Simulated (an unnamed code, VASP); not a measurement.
How long does r²SCAN take for TiTlO3?

The system is a crystal of composition TiTlO3. A run at the r²SCAN level (5 atoms, 10×10×10 k mesh) needed 68 s in the unnamed code, on 1 thread of an Arm Neoverse V1.

Cell: 5 atoms, space group Pm-3m, edges of 3.950 Å, angles of 90°, 12.33 Å³ per atom. Single points with forces, stress, bands on a path, DOS, Bader charges and populations, run with the unnamed code. Settings: a 10×10×10 k mesh; no spin polarisation. Each one ran with 1 thread of an Arm Neoverse V1.

Method  Basis        Gap (eV)  Pressure (GPa)  Wall time  Notes
PBE     PAW, 420 eV  none      0.0             46 s
r²SCAN  PAW, 500 eV  none      −5.0            68 s       also fields on a grid

No ratio is drawn from the two times, since the runs differ in settings.

Starting cell: 10 atoms, edges of 5.493, 5.506 and 5.506 Å, angles of 59.8°, 60.1° and 60.1°, 11.77 Å³ per atom. Relaxation of cell and atoms, computed with VASP 6.6.1. Settings: plane waves to 660 eV with PAW (O, Ti_sv, Tl_d); a 6×6×6 k mesh; no spin polarisation; r²SCAN+U (U = 2.18 eV on Ti). Result: relaxed volume 12.14 Å³/atom, no gap.

r²SCAN+U includes a first relaxation with PBE.

The r²SCAN run was launched with:
    dft run input.yaml --threads 1 --pin off --max-ram 2048MiB --backend cpu --events-out ev --progress --plain --runs-dir out

Times are wall-clock times, each measured once on a host shared with other jobs, which makes it rough. The times of the unnamed code are those of a development build of December 2026. The results hold for the settings shown, and need not be converged.
